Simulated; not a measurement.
# Pd16C2H2: results and run times by method

The system is a slab of composition Pd16C2H2. A run at the r²SCAN level (20 atoms, 6×6×1 k mesh) finished in 2.6 min, on 4 threads of an Arm Neoverse V2. Every run below took under five minutes.

Cell: 20 atoms, edges of 5.501, 5.501 and 23.238 Å, angles of 90°, 90° and 60°. Single points with forces, run with an electronic-structure code. Settings: a 6×6×1 k mesh; no spin polarisation. Hardware for each run: 4 threads of an Arm Neoverse V2.

| Method | Basis | Gap (eV) | Largest force (eV/Å) | Wall time |
| --- | --- | --- | --- | --- |
| PBE | PAW, 420 eV | none | 0.368 | 63 s |
| RPBE | PAW, 420 eV | none | 0.566 | 61 s |
| r²SCAN | PAW, 500 eV | none | 0.197 | 2.6 min |

No ratio to PBE is drawn for r²SCAN, since the runs differ in settings.

The r²SCAN run was launched with `dft run input.yaml --threads 4 --pin off --max-ram 8192MiB --backend cpu --events-out ev --progress --plain --runs-dir out`.

Times are wall-clock times, each measured once on a host shared with other jobs, which makes it rough. The program was a development build of December 2026, and later builds may differ in speed. Results belong to these settings; their convergence is not shown here.
